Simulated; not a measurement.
# How long does PBE0 take for WNCl3?

WNCl3 has 5 atoms, and is taken here with a charge of −1 and with spin multiplicity 2. A run at the PBE0-D4/def2-TZVPD level (218 basis functions) needed 24 s, on 4 threads of an Arm Neoverse V2, building on an earlier run. Every run below took under a minute.

Neighbour distances: W–Cl 2.26 Å, W–N 1.65 Å. Single points, run with an electronic-structure code. Settings: def2-TZVPD (218 functions); unrestricted; no search from other starts; core potential; started from an earlier run. Each one ran with 4 threads of an Arm Neoverse V2.
- PBE-D4: 13 s; energy −1502.19961 hartree
- r²SCAN-D4: 56 s; energy −1502.69166 hartree
- PBE0-D4: 24 s; energy −1502.24452 hartree

No ratio to PBE-D4 is drawn for r²SCAN-D4 or PBE0-D4, because of a start from an earlier run. The highest filled level lies above zero in at least one run, where the extra charge is then held only by the finite basis.

The PBE0-D4 run was launched with `dft run in.yaml --threads 4 --pin off --events-out ev --progress --plain --max-ram 3916MiB`.

Each time is the wall time of a single run on a shared host, where other jobs can slow it. The program was a development build of December 2026, and later builds may differ in speed. The results hold for the settings shown, and need not be converged.
